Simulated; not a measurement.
# What PBE and CCSD(T) cost for Si2Te4

Si2Te4 has 6 atoms, and is taken here as neutral and with spin multiplicity 1. A run at the CCSD(T)/def2-SVP level (140 basis functions) took 54 s, on 4 threads of an Arm Neoverse V2, building on an earlier run. Every run below took under a minute.

Neighbour distances: Te–Te 2.75 Å, Si–Te 2.31 to 2.74 Å. Single points, computed with an electronic-structure code. Settings: no search from other starts; core potential; started from an earlier run. Hardware for each run: 4 threads of an Arm Neoverse V2.
- PBE-D4 (def2-TZVP, 274 functions; also forces): 5.5 s; energy −1650.96951 hartree, HOMO–LUMO gap 1.50 eV, dipole 2.14 D
- revPBE-D4 (def2-TZVP, 274 functions): 4.4 s; energy −1651.35601 hartree, HOMO–LUMO gap 1.52 eV
- B97M-V (def2-TZVP, 274 functions): 23 s; energy −1651.04644 hartree, HOMO–LUMO gap 1.84 eV
- r²SCAN-D4 (def2-TZVP, 274 functions): 11 s; energy −1651.62414 hartree, HOMO–LUMO gap 1.72 eV
- PBE0-D4 (def2-TZVP, 274 functions): 13 s; energy −1651.07419 hartree, HOMO–LUMO gap 3.00 eV
- CCSD(T) (def2-SVP, 140 functions; 26 frozen orbitals): 54 s; energy −1646.45846 hartree, correlation energy −0.70902 hartree

No ratio to PBE-D4/def2-TZVP is drawn for the higher levels, since the runs differ in settings.

The CCSD(T)/def2-SVP run was launched with `dft run in.yaml --threads 4 --pin off --events-out ev --progress --plain --max-ram 4787MiB`.

Times are wall-clock times, each measured once on a host shared with other jobs, which makes it rough. The times of the program are those of a development build of December 2026. Results belong to these settings; their convergence is not shown here.
